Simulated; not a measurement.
# How long does CCSDT(Q) take for BGeO?

BGeO has 3 atoms, and is taken here as neutral and with spin multiplicity 2. A run at the CCSDT(Q)/cc-pVDZ level (55 basis functions) needed 52 s, on 1 thread of an Arm Neoverse V1. Every run below took under a minute.

Neighbour distances: B–Ge 1.97 Å, B–O 1.21 Å. Single points, computed with an electronic-structure code. Settings: unrestricted.

| Method | Basis | Energy (hartree) | Correlation energy (hartree) | Wall time | Hardware | Notes |
| --- | --- | --- | --- | --- | --- | --- |
| PBE | cc-pVDZ (55 functions) | −2176.61043 | – | 2.3 s | 1 thread, Arm Neoverse V1 |  |
| r²SCAN | cc-pVDZ (55 functions) | −2176.97225 | – | 7.5 s | 1 thread, Arm Neoverse V1 |  |
| HF | cc-pVDZ (55 functions) | −2174.89329 | – | 2.2 s | 1 thread, Arm Neoverse V1 |  |
| B3LYP | cc-pVDZ (55 functions) | −2177.08992 | – | 4.3 s | 1 thread, Arm Neoverse V1 |  |
| PBE0 | cc-pVDZ (55 functions) | −2176.66085 | – | 2.8 s | 1 thread, Arm Neoverse V1 |  |
| ωB97M-V | cc-pVDZ (55 functions) | −2176.90518 | – | 12 s | 1 thread, Arm Neoverse V1 |  |
| PBE-QIDH | cc-pVDZ (55 functions) | −2176.23402 | – | 6.0 s | 1 thread, Arm Neoverse V1 | 16 frozen orbitals |
| MP2 | cc-pVDZ (55 functions) | −2175.20590 | −0.31260 | 4.0 s | 1 thread, Arm Neoverse V1 | 16 frozen orbitals |
| RPA@PBE | cc-pVDZ (55 functions) | −2175.36162 | −0.50435 | 4.7 s | 1 thread, Arm Neoverse V1 | 16 frozen orbitals |
| CCSD(T) | cc-pVDZ (55 functions) | −2175.23658 | −0.34329 | 13 s | 1 thread, Arm Neoverse V1 | 16 frozen orbitals |
| CCSD(T) | cc-pVTZ (103 functions) | −2175.41116 | −0.41928 | 18 s | 1 × NVIDIA H100 + 2 threads, AMD EPYC 7R13 (Zen 3) | 16 frozen orbitals; also forces |
| CCSDT(Q) | cc-pVDZ (55 functions) | −2175.23892 | −0.34562 | 52 s | 1 thread, Arm Neoverse V1 | 16 frozen orbitals |

No ratio to PBE/cc-pVDZ is drawn for the higher levels, because of different hardware or settings or searches for a lower state. CCSDT(Q)/cc-pVDZ lies 2.34 millihartree below CCSD(T)/cc-pVDZ.

The CCSDT(Q)/cc-pVDZ run was launched with `dft run in.yaml --threads 1 --pin off --events-out ev --progress --plain --max-ram 2393MiB`.

Each time is the wall time of a single run on a host shared with other jobs, which makes it rough. Other jobs may have used the GPU too. The program was a development build of December 2026, and later builds may differ in speed. Unless noted, its times include a search for a lower state from other starts. Results belong to these settings; their convergence is not shown here.
